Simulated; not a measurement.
# C3H9NOSi2 at 3 levels of theory: results, times and hardware

C3H9NOSi2 (SMILES C#C[SiH](N[SiH3])OC) has 16 atoms, and is taken here as neutral and with spin multiplicity 1. A run at the CCSD(T)/def2-SVP level (151 basis functions) finished in 2.7 min, on 2 threads of an AMD EPYC (Zen 3).

Neighbour distances include: Si–O 1.66 Å, Si–N 1.73 to 1.74 Å, Si–C 1.84 Å, C–O 1.40 Å. Single points, run with an electronic-structure code. Each one ran with 2 threads of an AMD EPYC (Zen 3).

| Method | Basis | Energy (hartree) | Correlation energy (hartree) | Wall time | Notes |
| --- | --- | --- | --- | --- | --- |
| MP2 | def2-TZVPP (365 functions) | −827.35831 | −1.16376 | 56 s | 15 frozen orbitals |
| CCSD(T) | def2-SVP (151 functions) | −826.72227 | −1.03514 | 2.7 min | 15 frozen orbitals |

No ratio is drawn from the two times, since the runs differ in settings.

Another geometry was used too. Neighbour distances include: Si–O 1.63 Å, Si–N 1.72 Å, Si–C 1.86 Å, C–O 1.39 Å. Single point, run with an electronic-structure code. Settings: def2-SVP (151 functions); no search from other starts. r²SCAN-D4 took 11 s on 2 threads of an AMD EPYC (Zen 3). Result: energy −828.13783 hartree, HOMO–LUMO gap 5.31 eV.

The CCSD(T)/def2-SVP run was launched with `dft run input.yaml --threads 2 --pin off --max-ram 5220MiB --events-out events.jsonl --progress --plain --runs-dir runs`.

Times are wall-clock times, each measured once on a shared host, where other jobs can slow it. The program was a development build of December 2026, and later builds may differ in speed. Unless noted, its times include a search for a lower state from other starts. The results hold for the settings shown, and need not be converged.
